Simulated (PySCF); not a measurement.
C5HF3 at 5 levels of theory: results, times and hardware

C5HF3 (SMILES C#CC#CC(F)(F)F) has 9 atoms, and is taken here as neutral and with spin multiplicity 1. An NMR calculation at the BHandHLYP/pcSseg-1 level (141 basis functions) needed 9.7 s in PySCF, on 1 thread of an Arm Neoverse V1. Every run below took under a minute.

Neighbour distances: C–F 1.33 Å, C–C 1.21 to 1.47 Å, C–H 1.08 Å. NMR calculations, computed with PySCF 2.14.0 (with in-house routines). Settings: pcSseg-1 (141 functions); density fitting. Each run used 1 thread of an Arm Neoverse V1.

Method     Mean C shielding (ppm)  Mean H shielding (ppm)  HOMO–LUMO gap (eV)  Wall time
BLYP       96.0                    29.50                   4.58                15 s
PBE        99.4                    29.29                   4.60                14 s
BHandHLYP  103.2                   29.12                   8.69                9.7 s
CAM-B3LYP  99.5                    29.17                   9.03                14 s
LC-ωPBE    102.3                   29.08                   11.50               18 s

On like hardware and at like settings, LC-ωPBE took about 1.2 times as long as PBE.

Times are wall-clock times, each measured once on a shared host, where other jobs can slow it. The results hold for the settings shown, and need not be converged.
